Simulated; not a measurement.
# C39H27F3O9S4 at 5 levels of theory: results, times and hardware

C39H27F3O9S4 (SMILES COc1ccc(-c2sc(-c3sc(-c4sc(-c5sc(-c6ccc(C(F)=C(F)F)cc6)c6c5OCCO6)c5c4OCCO5)c4c3OCCO4)c3c2OCCO3)cc1) has 82 atoms, and is taken here as neutral and with spin multiplicity 1. A run at the MP2/def2-SVP level (921 basis functions) needed 24 s, on one NVIDIA H100 GPU and 11 threads of an AMD EPYC 7R13 (Zen 3), building on an earlier run. Every run below took under a minute.

Neighbour distances include: C–S 1.75 to 1.76 Å, C–F 1.32 to 1.36 Å, C–O 1.36 to 1.43 Å, C–C 1.36 to 1.52 Å. Single points, computed with an electronic-structure code. Settings: no search from other starts; started from an earlier run. Each one ran with one NVIDIA H100 GPU and 11 threads of an AMD EPYC 7R13 (Zen 3).
- PBE-D4 (def2-TZVP, 1891 functions; density fitting): 12 s; energy −4069.22216 hartree, HOMO–LUMO gap 1.43 eV
- r²SCAN-D4 (def2-TZVP, 1891 functions; density fitting): 14 s; energy −4071.26327 hartree, HOMO–LUMO gap 1.55 eV
- HF (def2-TZVP, 1891 functions; density fitting; also forces): 19 s; energy −4055.50864 hartree, HOMO–LUMO gap 6.85 eV, dipole 8.53 D
- PBE0-D4 (def2-TZVP, 1891 functions; density fitting; also forces): 19 s; energy −4069.39839 hartree, HOMO–LUMO gap 2.64 eV, dipole 8.18 D
- MP2 (def2-SVP, 921 functions; 71 frozen orbitals): 24 s; energy −4059.97281 hartree, correlation energy −7.81717 hartree

No ratio to PBE-D4/def2-TZVP is drawn for r²SCAN-D4/def2-TZVP, PBE0-D4/def2-TZVP or MP2/def2-SVP, because of different settings or a start from an earlier run.

The MP2/def2-SVP run was launched with `dft run in.yaml --threads 11 --pin off --events-out ev --progress --plain --max-ram 174080MiB --backend cuda --devices 0, --max-vram 75GiB`.

Times are wall-clock times, each measured once on a host shared with other jobs, which makes it rough. The times of the program are those of a development build of December 2026. Results belong to these settings; their convergence is not shown here.
